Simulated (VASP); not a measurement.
# Timings for SmCo2: PBE and r²SCAN

The system is a crystal of composition SmCo2. A run at the r²SCAN level (3 atoms, 7×7×4 k mesh) finished in 11 min in VASP, with 1 MPI rank on an Intel Xeon Platinum 8488C (Sapphire Rapids).

Cell: 3 atoms, space group P-3m1, edges of 3.350, 3.350 and 5.471 Å, angles of 90°, 90° and 120°, 17.73 Å³ per atom. Single points with forces and stress, computed with VASP 6.6.1. Settings: a 7×7×4 k mesh; no spin polarisation. Each run used 1 MPI rank on an Intel Xeon Platinum 8488C (Sapphire Rapids).
- PBE (plane waves to 600 eV with PAW (Co, Sm)): 1.7 min; no gap, pressure 3.8 GPa, largest force 2.781 eV/Å
- r²SCAN (plane waves to 800 eV with PAW (Co, Sm)): 11 min; no gap, pressure 0.4 GPa, largest force 2.523 eV/Å

No ratio is drawn from the two times, since the runs differ in settings. The forces show that the atoms are well away from equilibrium. The time of r²SCAN includes a first step with PBE, which took 2.5 min.

Each step of the r²SCAN run was launched with `mpirun -np 1 vasp_std > vasp.out`.

Each time is the wall time of a single run on a host shared with other jobs, which makes it rough. The results hold for the settings shown, and need not be converged.
